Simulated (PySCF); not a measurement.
# Timings for C6H13PS: ωB97X-D and PBE0

C6H13PS (SMILES C=C(C)P(C)CSC) has 21 atoms, and is taken here as neutral and with spin multiplicity 1. An NMR calculation at the PBE0/pcSseg-1 level (215 basis functions) needed 50 s in PySCF, on 1 thread of an Arm Neoverse V1.

Neighbour distances: C–S 1.80 to 1.81 Å, C–P 1.84 to 1.86 Å, C–C 1.34 to 1.50 Å, C–H 1.09 to 1.10 Å. NMR calculations, run with PySCF 2.14.0 (with in-house routines). Settings: pcSseg-1 (215 functions); density fitting. Hardware for each run: 1 thread of an Arm Neoverse V1.

| Method | Mean C shielding (ppm) | Mean H shielding (ppm) | HOMO–LUMO gap (eV) | Wall time | Notes |
| --- | --- | --- | --- | --- | --- |
| PBE0 | 120.9 | 28.73 | 6.46 | 50 s | continuum solvent, methanol |
| ωB97X-D | 120.9 | 29.05 | 9.97 | 57 s |  |

No cost ratio is given, since the runs differ in settings.

Times are wall-clock times, each measured once on a host shared with other jobs, which makes it rough. Results belong to these settings; their convergence is not shown here.
